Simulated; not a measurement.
# C4H7BrSi: results and run times by method

C4H7BrSi (SMILES C=CC([SiH3])=CBr) has 13 atoms, and is taken here as neutral and with spin multiplicity 1. A run at the CCSD(T)/def2-SVP level (141 basis functions) needed 43 s, on 2 threads of an Intel Xeon Platinum 8259CL (Cascade Lake).

Neighbour distances include: C–Br 1.88 Å, Si–C 1.89 Å, C–C 1.34 to 1.46 Å, Si–H 1.49 Å. Single points, run with an electronic-structure code. Each one ran with 2 threads of an Intel Xeon Platinum 8259CL (Cascade Lake).

| Method | Basis | Energy (hartree) | Correlation energy (hartree) | Wall time | Notes |
| --- | --- | --- | --- | --- | --- |
| MP2 | def2-TZVPP (312 functions) | −3017.96531 | −1.04839 | 19 s | 18 frozen orbitals |
| CCSD(T) | def2-SVP (141 functions) | −3017.27948 | −0.95273 | 43 s | 18 frozen orbitals |

No ratio is drawn from the two times, since the runs differ in settings.

Another geometry was used too. Neighbour distances include: C–Br 1.89 Å, Si–C 1.90 Å, C–C 1.33 to 1.45 Å, Si–H 1.46 Å. Single point, run with an electronic-structure code. Settings: def2-SVP (141 functions); no search from other starts. r²SCAN-D4 took 3.0 s on 2 threads of an Intel Xeon Platinum 8259CL (Cascade Lake). Result: energy −3019.58456 hartree, HOMO–LUMO gap 4.00 eV.

The CCSD(T)/def2-SVP run was launched with `dft run input.yaml --threads 2 --pin off --max-ram 5220MiB --events-out events.jsonl --progress --plain --runs-dir runs`.

Times are wall-clock times, each measured once on a shared host, where other jobs can slow it. The program was a development build of December 2026, and later builds may differ in speed. Unless noted, its times include a search for a lower state from other starts. The results hold for the settings shown, and need not be converged.
